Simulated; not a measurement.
# Li3As3Te: results and run times by method

The system is a crystal of composition Li3As3Te. A relaxation of cell and atoms at the r²SCAN+rVV10 level (7 atoms, 6×6×4 k mesh) took 2.8 min, on 4 threads of an Arm Neoverse V1. Every run below took under five minutes.

Starting cell: 7 atoms, space group Pmm2, edges of 4.843, 3.895 and 8.797 Å, angles of 90°, 23.70 Å³ per atom. Relaxation of cell and atoms, run with an electronic-structure code. Further output: fields on a grid. Settings: plane waves to 500 eV with PAW; a 6×6×4 k mesh; no spin polarisation. r²SCAN+rVV10 took 2.8 min on 4 threads of an Arm Neoverse V1. Result: relaxed volume 24.07 Å³/atom, no gap.

Starting cell: 7 atoms, space group P1, edges of 4.873, 3.897 and 8.727 Å, angles of 89.5°, 90.2° and 89.1°, 23.67 Å³ per atom. Relaxation of cell and atoms, run with an electronic-structure code. Further output: fields on a grid. Settings: plane waves to 420 eV with PAW; a 4×4×2 k mesh; no spin polarisation. PBEsol took 92 s on 4 threads of an Arm Neoverse V1. Result: relaxed volume 22.88 Å³/atom, no gap.

The r²SCAN+rVV10 run was launched with `dft run input.yaml --threads 4 --pin off --max-ram 4608MiB --backend cpu --events-out ev --progress --plain --runs-dir out`.

Each time is the wall time of a single run on a shared host, where other jobs can slow it. The times of the program are those of a development build of December 2026. Results belong to these settings; their convergence is not shown here.
